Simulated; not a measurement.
# The cost of calculations on SiNH2

SiNH2 has 4 atoms, and is taken here with a charge of +1 and with spin multiplicity 5, which need not be its ground state. A run at the CCSD(T)/def2-QZVPP level (187 basis functions) finished in 10 s, on 4 threads of an Arm Neoverse V2. Every run below took under a minute.

Neighbour distances: Si–N 1.73 Å, N–H 1.00 Å. Single points, run with an electronic-structure code.

| Method | Basis | Energy (hartree) | Correlation energy (hartree) | Wall time | Hardware | Notes |
| --- | --- | --- | --- | --- | --- | --- |
| PBE | cc-pVDZ (42 functions) | −344.66993 | – | 0.75 s | 1 thread, Arm Neoverse V2 | unrestricted |
| revPBE | cc-pVDZ (42 functions) | −344.81721 | – | 0.72 s | 1 thread, Arm Neoverse V2 | unrestricted |
| r²SCAN | cc-pVDZ (42 functions) | −344.84586 | – | 1.9 s | 1 thread, Arm Neoverse V2 | unrestricted |
| HF | cc-pVDZ (42 functions) | −344.10791 | – | 0.21 s | 1 thread, Arm Neoverse V2 | unrestricted |
| B3LYP | cc-pVDZ (42 functions) | −344.90155 | – | 1.0 s | 1 thread, Arm Neoverse V2 | unrestricted |
| PBE0 | cc-pVDZ (42 functions) | −344.71061 | – | 0.99 s | 1 thread, Arm Neoverse V2 | unrestricted |
| ωB97M-V | cc-pVDZ (42 functions) | −344.83563 | – | 3.6 s | 1 thread, Arm Neoverse V2 | unrestricted |
| B2PLYP | cc-pVDZ (42 functions) | −344.71141 | – | 0.93 s | 1 thread, Arm Neoverse V2 | 6 frozen orbitals; unrestricted |
| MP2 | cc-pVDZ (42 functions) | −344.26812 | −0.16021 | 0.51 s | 1 thread, Arm Neoverse V2 | 6 frozen orbitals; unrestricted |
| RPA@PBE | cc-pVDZ (42 functions) | −344.39968 | −0.30600 | 0.93 s | 1 thread, Arm Neoverse V2 | 6 frozen orbitals; unrestricted |
| CCSD(T) | cc-pVDZ (42 functions) | −344.29617 | −0.18827 | 0.63 s | 1 thread, Arm Neoverse V2 | 6 frozen orbitals; unrestricted |
| CCSD(T) | def2-TZVPP (101 functions) | −344.37353 | −0.23383 | 12 s | 1 × NVIDIA H100 + 2 threads, AMD EPYC 7R13 (Zen 3) | 6 frozen orbitals; unrestricted |
| CCSD(T) | def2-QZVPP (187 functions) | −344.39990 | −0.24878 | 10 s | 4 threads, Arm Neoverse V2 | 6 frozen orbitals; unrestricted |
| CCSDT | def2-SVP (42 functions) | −344.15839 | −0.19334 | 5.5 s | 1 thread, Arm Neoverse V2 | 6 frozen orbitals; restricted open-shell |
| CCSDT(Q) | cc-pVDZ (42 functions) | −344.29695 | −0.18904 | 9.0 s | 1 thread, Arm Neoverse V2 | 6 frozen orbitals; unrestricted |

No ratio to PBE/cc-pVDZ is drawn for the higher levels, because of different hardware or settings or searches for a lower state. CCSDT(Q)/cc-pVDZ lies 0.78 millihartree below CCSD(T)/cc-pVDZ.

The CCSD(T)/def2-QZVPP run was launched with `dft run in.yaml --threads 4 --pin off --events-out ev --progress --plain --max-ram 9574MiB`.

Each time is the wall time of a single run on a host shared with other jobs, which makes it rough. Other jobs may have used the GPU too. The program was a development build of December 2026, and later builds may differ in speed. Unless noted, its times include a search for a lower state from other starts. The results hold for the settings shown, and need not be converged.
